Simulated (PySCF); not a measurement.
# How long does M06-L take for C3N3Yb?

C3N3Yb has 7 atoms, and is taken here with a charge of −1 and with spin multiplicity 1. A run at the M06-L level (115 basis functions) needed 16 s in PySCF, on 2 threads of an Intel Xeon Platinum 8488C (Sapphire Rapids), building on an earlier run.

Neighbour distances: Yb–N 2.39 Å, C–N 1.18 Å. Single points with forces, run with PySCF 2.14.0. Settings: Yb lcecp-0-SVP with ECP60, N def2-SVP, C def2-SVP (115 functions); density fitting; 14 f electrons in the core, outside the multiplicity; started from an earlier run. Each run used 2 threads of an Intel Xeon Platinum 8488C (Sapphire Rapids).
- BLYP: 8.7 s; energy −311.37936 hartree, HOMO–LUMO gap 3.88 eV
- M06-L: 16 s; energy −311.44980 hartree, HOMO–LUMO gap 4.96 eV

No ratio is drawn from the two times, because of a start from an earlier run.

The M06-L run was launched with `OMP_NUM_THREADS=2 python run.py`.

Times are wall-clock times, each measured once on a host shared with other jobs, which makes it rough. The results hold for the settings shown, and need not be converged.
